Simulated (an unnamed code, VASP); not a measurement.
How long does r²SCAN take for Na2ZnF4?

The system is a crystal of composition Na2ZnF4. A relaxation of cell and atoms at the r²SCAN+rVV10 level (7 atoms, 8×8×8 k mesh) took 54 s in the unnamed code, on 4 threads of an Arm Neoverse V1.

Starting cell: 7 atoms, space group I4/mmm, edges of 5.640 Å, angles of 134.7°, 134.7° and 66°, 12.77 Å³ per atom. Relaxation of cell and atoms, run with the unnamed code. Further output: fields on a grid. Settings: plane waves to 500 eV with PAW; an 8×8×8 k mesh; no spin polarisation. r²SCAN+rVV10 took 54 s on 4 threads of an Arm Neoverse V1. Result: relaxed volume 12.34 Å³/atom, gap 5.00 eV.

The cell is the same as at the start above. Single point with forces and stress, run with VASP 6.6.1. Settings: plane waves to 600 eV with PAW (F, Na_pv, Zn); a 6×6×6 k mesh; no spin polarisation; PBEsol. Result: gap 4.14 eV, pressure 0.2 GPa, largest force 0.077 eV/Å.

The r²SCAN+rVV10 run was launched with:
    dft run input.yaml --threads 4 --pin off --max-ram 4608MiB --backend cpu --events-out ev --progress --plain --runs-dir out

Each time is the wall time of a single run on a shared host, where other jobs can slow it. The times of the unnamed code are those of a development build of December 2026. Gaps are read on the k mesh, which can miss the band edges. The results hold for the settings shown, and need not be converged.
